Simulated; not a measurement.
# Timings for C4H5N3Si: HF and r²SCAN

C4H5N3Si (SMILES N#Cc1ncc([SiH3])[nH]1) has 13 atoms, and is taken here as neutral and with spin multiplicity 1. A run at the r²SCAN-D4/def2-SVP level (141 basis functions) finished in 2.3 s, on 2 threads of an Intel Xeon 6975P-C (Granite Rapids). Every run below took under ten seconds.

Neighbour distances include: Si–C 1.87 Å, C–N 1.15 to 1.36 Å, C–C 1.38 to 1.40 Å, Si–H 1.46 to 1.47 Å. Single points, computed with an electronic-structure code. Each one ran with 2 threads of an Intel Xeon 6975P-C (Granite Rapids).

| Method | Basis | Energy (hartree) | HOMO–LUMO gap (eV) | Wall time | Notes |
| --- | --- | --- | --- | --- | --- |
| r²SCAN-D4 | def2-SVP (141 functions) | −608.62326 | 4.43 | 2.3 s | no search from other starts |
| HF | STO-3G (49 functions) | −599.32230 | – | 0.42 s |  |

No cost ratio is given, since the runs differ in settings.

The r²SCAN-D4/def2-SVP run was launched with `dft run input.yaml --threads 2 --pin off --max-ram 5220MiB --events-out events.jsonl --progress --plain --runs-dir runs`.

Each time is the wall time of a single run on a shared host, where other jobs can slow it. The program was a development build of December 2026, and later builds may differ in speed. Unless noted, its times include a search for a lower state from other starts. The results hold for the settings shown, and need not be converged.
